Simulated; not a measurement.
# Timings for RbBr3: PBE and r²SCAN

The system is a crystal of composition RbBr3. A relaxation of cell and atoms at the r²SCAN level (4 atoms, 4×4×4 k mesh) finished in 34 s, on 1 thread of a virtual AMD Turin (Zen 5). Every run below took under a minute.

Starting cell: 4 atoms, space group Pm-3m, edges of 5.287 Å, angles of 90°, 36.94 Å³ per atom. Relaxations of cell and atoms, computed with an electronic-structure code. Settings: a 4×4×4 k mesh; no spin polarisation.
- PBE (plane waves to 420 eV with PAW): 30 s on 1 thread of an Arm Neoverse V2; relaxed volume 76.86 Å³/atom, no gap
- r²SCAN (plane waves to 500 eV with PAW): 34 s on 1 thread of a virtual AMD Turin (Zen 5); relaxed volume 70.27 Å³/atom, no gap

No cost ratio is given, since the runs differ in hardware and settings.

The r²SCAN run was launched with `dft run input.yaml --threads 1 --pin off --max-ram 3072MiB --backend cpu --events-out ev --progress --plain --runs-dir out`.

Each time is the wall time of a single run on a host shared with other jobs, which makes it rough. The program was a development build of December 2026, and later builds may differ in speed. The results hold for the settings shown, and need not be converged.
